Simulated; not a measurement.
# Timings for C3H9BrClHfN: LDA, CCSD(T) and more

C3H9BrClHfN has 16 atoms, and is taken here as neutral and with spin multiplicity 1. A run at the CCSD(T)/def2-TZVPP level (396 basis functions) needed 36 s, on one NVIDIA H100 GPU and 2 threads of an AMD EPYC 7R13 (Zen 3). Every run below took under a minute.

Neighbour distances include: Hf–Br 2.52 Å, Hf–Cl 2.35 Å, Hf–N 1.99 Å, Hf–C 2.20 to 3.13 Å. Single points, computed with an electronic-structure code. Settings: core potential. Each one ran with one NVIDIA H100 GPU and 2 threads of an AMD EPYC 7R13 (Zen 3).

| Method | Basis | Energy (hartree) | Correlation energy (hartree) | HOMO–LUMO gap (eV) | Dipole (D) | Wall time | Notes |
| --- | --- | --- | --- | --- | --- | --- | --- |
| LDA | def2-TZVPP (396 functions) | −3250.40060 | – | 3.64 | – | 4.0 s |  |
| revPBE-D4 | def2-TZVPP (396 functions) | −3256.87071 | – | 3.80 | – | 7.5 s |  |
| B97M-V | def2-TZVPP (396 functions) | −3256.57292 | – | 4.32 | – | 6.0 s |  |
| r²SCAN-D4 | def2-TZVPP (396 functions) | −3257.02762 | – | 4.21 | 3.12 | 5.5 s | also forces |
| HF | def2-TZVPP (396 functions) | −3252.97613 | – | – | 2.92 | 4.0 s | also forces |
| HSE06-D4 | def2-TZVPP (396 functions) | −3256.46979 | – | 5.12 | – | 5.5 s |  |
| LC-ωPBE | def2-TZVPP (396 functions) | −3256.57494 | – | 10.89 | – | 5.5 s |  |
| PBE0-D4 | def2-TZVPP (396 functions) | −3256.48534 | – | 5.90 | – | 6.0 s |  |
| B2PLYP | def2-TZVPP (396 functions) | −3256.37347 | – | – | – | 6.0 s | 18 frozen orbitals |
| MP2 | def2-QZVPP (738 functions) | −3255.01440 | −1.96743 | – | – | 12 s | 18 frozen orbitals |
| RPA@PBE | def2-TZVPP (396 functions) | −3255.31446 | −2.43332 | – | – | 8.0 s | 18 frozen orbitals |
| CCSD(T) | def2-TZVPP (396 functions) | −3254.62963 | −1.65345 | – | – | 36 s | 18 frozen orbitals |

No ratio to LDA/def2-TZVPP is drawn for the higher levels, because of different settings or a GPU on a shared host.

The CCSD(T)/def2-TZVPP run was launched with `dft run in.yaml --threads 2 --pin off --events-out ev --progress --plain --max-ram 32768MiB --backend cuda --devices 0, --max-vram 18GiB`.

Each time is the wall time of a single run on a host shared with other jobs, which makes it rough. Other jobs may have used the GPU too. The program was a development build of December 2026, and later builds may differ in speed. Unless noted, its times include a search for a lower state from other starts. Results belong to these settings; their convergence is not shown here.
